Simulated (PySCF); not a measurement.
# Timings for NdNH6: revPBE and TPSSh

NdNH6 has 8 atoms, and is taken here with a charge of −1 and with spin multiplicity 1. A run at the TPSSh level (75 basis functions) finished in 5.2 s in PySCF, on 2 threads of an Intel Xeon 6975P-C (Granite Rapids), building on an earlier run.

Neighbour distances: Nd–N 2.76 Å, Nd–H 2.38 to 2.64 Å, N–H 1.02 to 1.06 Å. Single points with forces, computed with PySCF 2.14.0. Settings: Nd lcecp-0-SVP with ECP50, H def2-SVP, N def2-SVP (75 functions); density fitting; 4 f electrons in the core, outside the multiplicity; started from an earlier run. Each one ran with 2 threads of an Intel Xeon 6975P-C (Granite Rapids).
- revPBE: 3.4 s; energy −86.06747 hartree, HOMO–LUMO gap 2.65 eV
- TPSSh: 5.2 s; energy −86.06093 hartree, HOMO–LUMO gap 3.59 eV

No ratio is drawn from the two times, because of a start from an earlier run. The highest filled level lies above zero in at least one run, where the extra charge is then held only by the finite basis.

The TPSSh run was launched with `OMP_NUM_THREADS=2 python run.py`.

Each time is the wall time of a single run on a shared host, where other jobs can slow it. Results belong to these settings; their convergence is not shown here.
